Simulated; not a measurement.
# What PBE and CCSD(T) cost for CB3

CB3 has 4 atoms, and is taken here as neutral and with spin multiplicity 2. A run at the CCSD(T)/def2-TZVPP level (124 basis functions) needed 9.5 s, on 4 threads of an Arm Neoverse V2, building on an earlier run. Every run below took under ten seconds.

Neighbour distances: B–C 1.43 to 1.54 Å, B–B 1.60 Å. Single points, run with an electronic-structure code. Settings: unrestricted; no search from other starts; started from an earlier run. Hardware for each run: 4 threads of an Arm Neoverse V2.

| Method | Basis | Energy (hartree) | Correlation energy (hartree) | Dipole (D) | Wall time | Notes |
| --- | --- | --- | --- | --- | --- | --- |
| BLYP-D4 | def2-TZVP (124 functions) | −112.34367 | – | – | 0.85 s |  |
| PBE-D4 | def2-TZVP (124 functions) | −112.20511 | – | 0.23 | 0.95 s | also forces |
| r²SCAN-D4 | def2-TZVP (124 functions) | −112.30164 | – | – | 1.7 s |  |
| PBE0-D4 | def2-TZVP (124 functions) | −112.21116 | – | – | 0.90 s |  |
| r²SCAN0-D4 | def2-TZVP (124 functions) | −112.28595 | – | – | 3.1 s |  |
| CCSD(T) | def2-TZVPP (124 functions) | −112.07081 | −0.40941 | – | 9.5 s | 4 frozen orbitals |

No ratio to PBE-D4/def2-TZVP is drawn for the higher levels, since the runs differ in settings. ⟨S²⟩ of the unrestricted determinant reaches 1.70, against 0.75 for a pure spin state. The T1 diagnostic reaches 0.097, so coupled cluster is less dependable here than usual.

The CCSD(T)/def2-TZVPP run was launched with `dft run in.yaml --threads 4 --pin off --events-out ev --progress --plain --max-ram 3916MiB`.

Each time is the wall time of a single run on a shared host, where other jobs can slow it. The program was a development build of December 2026, and later builds may differ in speed. The results hold for the settings shown, and need not be converged.
